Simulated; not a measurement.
How long does HSE06 take for ZnGaNO?

The system is a periodic cell of composition ZnGaNO. A run at the HSE06 level (96 atoms, 1×1×1 k mesh) needed 52 s, on one NVIDIA GB300 GPU and 8 threads of an Arm Neoverse V2.

Cell: 96 atoms, space group P1, edges of 9.605, 11.204 and 10.463 Å, angles of 90°, 11.73 Å³ per atom. Single point with forces, populations and analysis of states, computed with an electronic-structure code. Settings: plane waves to 420 eV with PAW; a 1×1×1 k mesh; no spin polarisation. HSE06 took 52 s on one NVIDIA GB300 GPU and 8 threads of an Arm Neoverse V2. Result: gap 1.30 eV, largest force 0.505 eV/Å.

The forces show that the atoms are well away from equilibrium.

Starting cell: 96 atoms, space group P1, edges of 9.619, 11.107 and 10.400 Å, angles of 90°, 11.57 Å³ per atom. Relaxation of the atoms and part of the cell, run with an electronic-structure code. Further output: populations. Settings: plane waves to 420 eV with PAW; a 1×1×1 shifted k mesh; no spin polarisation. PBEsol took 17 s on one NVIDIA GB300 GPU and 8 threads of an Arm Neoverse V2. Result: relaxed volume 11.73 Å³/atom, gap 1.90 eV.

Times are wall-clock times, each measured once on a host shared with other jobs, which makes it rough. Other jobs may have used the GPU too. The times of the program are those of a development build of December 2026. Gaps are read on the k mesh, which can miss the band edges. The results hold for the settings shown, and need not be converged.
